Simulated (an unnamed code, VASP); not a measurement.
# The cost of calculations on Al6Si6C6N6

The system is an interface cell of composition Al6Si6C6N6. A run at the HSE06 level (24 atoms, 4×3×1 k mesh) took 22 min in VASP, on one NVIDIA H100 GPU and 4 MPI ranks on an AMD EPYC 7R13 (Zen 3).

Cell: 24 atoms, edges of 3.081, 4.357 and 18.543 Å, angles of 90°. Single points with forces and stress, computed with VASP 6.6.1. Settings: no spin polarisation.

| Method | Basis | k mesh | Gap (eV) | Largest force (eV/Å) | Wall time | Hardware | Notes |
| --- | --- | --- | --- | --- | --- | --- | --- |
| PBEsol | PAW (Al, C, N, Si), 520 eV | 6×4×1 | 1.33 | 0.012 | 3.0 min | 1 MPI rank, Intel Xeon (Emerald Rapids) |  |
| r²SCAN | PAW (Al, C, N, Si), 580 eV | 4×3×1 | 1.86 | 0.057 | 5.3 min | 1 MPI rank, Intel Xeon (Emerald Rapids) |  |
| HSE06 | PAW (Al, C, N, Si), 520 eV | 4×3×1 | 2.38 | 0.063 | 22 min | 1 × NVIDIA H100 + 4 MPI ranks, AMD EPYC 7R13 (Zen 3) | PRECFOCK = Fast |

No ratio to PBEsol is drawn for r²SCAN or HSE06, since the runs differ in hardware or settings. The times of r²SCAN and HSE06 include a first step with PBE, which took 1.8 min and 48 s.

The cell is the same as above. Single points with forces, populations and analysis of states, computed with the unnamed code. Settings: a 4×3×1 k mesh; no spin polarisation. Each run used one NVIDIA GB300 GPU and 8 threads of an Arm Neoverse V2.

| Method | Basis | Gap (eV) | Largest force (eV/Å) |
| --- | --- | --- | --- |
| r²SCAN | PAW, 500 eV | 1.86 | 0.053 |
| HSE06 | PAW, 420 eV | 2.37 | 0.054 |

Each step of the HSE06 (VASP) run was launched with `mpirun -np 4 vasp_std > vasp.out`.

Times are wall-clock times, each measured once on a host shared with other jobs, which makes it rough. Other jobs may have used the GPU too. The unnamed code was a development build of December 2026. Gaps lie between the cell's highest filled and lowest empty level on the k mesh. The results hold for the settings shown, and need not be converged.
